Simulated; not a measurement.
# Ga33P32 at 2 levels of theory: results, times and hardware

The system is a supercell of composition Ga33P32 with a charge of +1 per cell. A run at the HSE06 level (65 atoms, 1×1×1 shifted k mesh) finished in 50 s, on one NVIDIA H100 GPU and 4 threads of an AMD EPYC 7R13 (Zen 3).

Cell: 65 atoms, edges of 10.877 Å, angles of 90°, 19.80 Å³ per atom. Single point with forces, populations, fields on a grid and analysis of states, computed with an electronic-structure code. Settings: plane waves to 420 eV with PAW; a 1×1×1 shifted k mesh; no spin polarisation; symmetry off. HSE06 took 50 s on one NVIDIA H100 GPU and 4 threads of an AMD EPYC 7R13 (Zen 3). Result: gap 2.09 eV, largest force 0.069 eV/Å.

Starting cell: 65 atoms, edges of 10.877 Å, angles of 90°, 19.80 Å³ per atom. Its atoms' positions may differ from those above. Relaxation of the atoms, computed with an electronic-structure code. Further output: populations and fields on a grid. Settings: plane waves to 420 eV with PAW; a 1×1×1 shifted k mesh; no spin polarisation; symmetry off. PBEsol took 16 s on one NVIDIA H100 GPU and 4 threads of an AMD EPYC 7R13 (Zen 3). Result: gap 1.48 eV.

The HSE06 run was launched with `dft run in.yaml --threads 4 --pin off --max-ram 61750MiB --runs-dir r --events-out ev --progress --plain --backend cuda --devices 0, --max-vram 37GiB`.

Each time is the wall time of a single run on a shared host, where other jobs can slow it. Other jobs may have used the GPU too. The times of the program are those of a development build of December 2026. Gaps lie between the cell's highest filled and lowest empty level on the k mesh. Results belong to these settings; their convergence is not shown here.
